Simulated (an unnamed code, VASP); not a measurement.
# How long does HSE06 take for Mg4In4As4Te4?

The system is an interface cell of composition Mg4In4As4Te4. A run at the HSE06 level (16 atoms, 4×4×1 k mesh) needed 24 s in the unnamed code, on one NVIDIA H100 GPU and 2 threads of an AMD EPYC 7R13 (Zen 3).

Cell: 16 atoms, edges of 4.375, 6.187 and 18.252 Å, angles of 90°. Single point, computed with the unnamed code. Settings: plane waves to 420 eV with PAW (an earlier set); a 4×4×1 k mesh; no spin polarisation. HSE06 took 24 s on one NVIDIA H100 GPU and 2 threads of an AMD EPYC 7R13 (Zen 3). Result: gap 1.18 eV.

The cell is the same as above. Single point with forces, stress and fields on a grid, run with VASP 6.6.1. Settings: plane waves to 520 eV with PAW (As, In_d, Mg, Te); a 6×4×2 k mesh; no spin polarisation; PBE with 1 MPI rank on an Intel Xeon. Result: gap 0.51 eV, largest force 0.010 eV/Å.

Each time is the wall time of a single run on a host shared with other jobs, which makes it rough. Other jobs may have used the GPU too. The times of the unnamed code are those of a development build of December 2026. Gaps lie between the cell's highest filled and lowest empty level on the k mesh. Results belong to these settings; their convergence is not shown here.
